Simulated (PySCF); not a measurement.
C9H5ClOS: results and run times by method

C9H5ClOS (SMILES O=Cc1cc(Cl)c2ccsc2c1) has 17 atoms, and is taken here as neutral and with spin multiplicity 1. A run at the PBE0/def2-SVP level (201 basis functions) finished in 21 s in PySCF, on 1 thread of an Arm Neoverse V1. Every run below took under a minute.

Neighbour distances include: C–Cl 1.72 Å, C–S 1.73 to 1.74 Å, C–O 1.20 Å, C–C 1.35 to 1.47 Å. NMR calculation, run with PySCF 2.14.0 (with in-house routines). Settings: pcSseg-1 (243 functions); density fitting; continuum solvent, dichloromethane. B97-2 took 58 s on 1 thread of an Arm Neoverse V1. Result: mean C shielding 43.9 ppm, mean H shielding 23.17 ppm, HOMO–LUMO gap 4.39 eV.

The geometry is the same as above. Single point, computed with PySCF 2.14.0 (with in-house routines). Settings: def2-SVP (201 functions); density fitting; continuum solvent, dichloromethane. PBE0 took 21 s on 1 thread of an Arm Neoverse V1. Result: energy −1278.24731 hartree, HOMO–LUMO gap 4.65 eV, dipole 5.07 D.

Times are wall-clock times, each measured once on a host shared with other jobs, which makes it rough. The results hold for the settings shown, and need not be converged.
